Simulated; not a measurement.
W23BiSe47: results and run times by method

The system is a supercell of composition W23BiSe47 with a charge of +1 per cell. A run at the HSE06 level (71 atoms, 1×1×1 shifted k mesh) needed 1.9 min, on one NVIDIA H100 GPU and 4 threads of an AMD EPYC 7R13 (Zen 3), building on an earlier run.

Cell: 71 atoms, edges of 11.258, 11.258 and 12.826 Å, angles of 90°, 90° and 120°, 19.83 Å³ per atom. Single points with forces, computed with an electronic-structure code. Settings: spin-polarised; total moment held. Each one ran with one NVIDIA H100 GPU and 4 threads of an AMD EPYC 7R13 (Zen 3).

Method  Basis                         k mesh         Gap (eV)  Largest force (eV/Å)  Net moment (μB)  Wall time  Notes
PBE     PAW (an earlier set), 420 eV  2×2×2 shifted  0.05      0.243                 2.00             45 s       started from an earlier run; also populations, field gradients and analysis of states
r²SCAN  PAW (an earlier set), 500 eV  2×2×2 shifted  0.20      0.519                 2.00             23 s
HSE06   PAW (an earlier set), 420 eV  1×1×1 shifted  –         0.594                 –                1.9 min    started from an earlier run; also populations, field gradients and analysis of states

No ratio to PBE is drawn for r²SCAN or HSE06, since the runs differ in settings. At one k point in this cell, the results of HSE06 may be off.

Each time is the wall time of a single run on a host shared with other jobs, which makes it rough. Other jobs may have used the GPU too. The times of the program are those of a development build of December 2026. With spin, its times can include a search for a lower state. Gaps lie between the cell's highest filled and lowest empty level on the k mesh. Results belong to these settings; their convergence is not shown here.
